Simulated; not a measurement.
# C2H4O3Si at 2 levels of theory: results, times and hardware

C2H4O3Si has 10 atoms, and is taken here with a charge of +1 and with spin multiplicity 2. A run at the PBE0/cc-pVTZ-DK level (240 basis functions) finished in 6.5 s, on 4 threads of an Arm Neoverse V2. Every run below took under ten seconds.

Neighbour distances include: Si–C 1.94 Å, C–O 1.20 to 1.32 Å, C–C 1.54 Å, Si–H 1.48 Å. Single point with forces, computed with an electronic-structure code. Settings: cc-pVTZ-DK (240 functions); unrestricted. PBE0 took 6.5 s on 4 threads of an Arm Neoverse V2. Result: energy −593.88133 hartree.

Another geometry was used too. Neighbour distances include: Si–C 1.86 Å, C–O 1.15 to 1.27 Å, C–C 1.48 Å, Si–H 1.42 Å. The geometry need not be a minimum. Single point, run with an electronic-structure code. Settings: pcseg-2 (240 functions); unrestricted. wPBEh took 6.5 s on 4 threads of an Arm Neoverse V2. Result: energy −593.12299 hartree.

The PBE0/cc-pVTZ-DK run was launched with `dft run in.yaml --threads 4 --pin off --events-out ev --progress --plain --max-ram 10444MiB`.

Times are wall-clock times, each measured once on a host shared with other jobs, which makes it rough. The times of the program are those of a development build of December 2026. Unless noted, its times include a search for a lower state from other starts. Results belong to these settings; their convergence is not shown here.
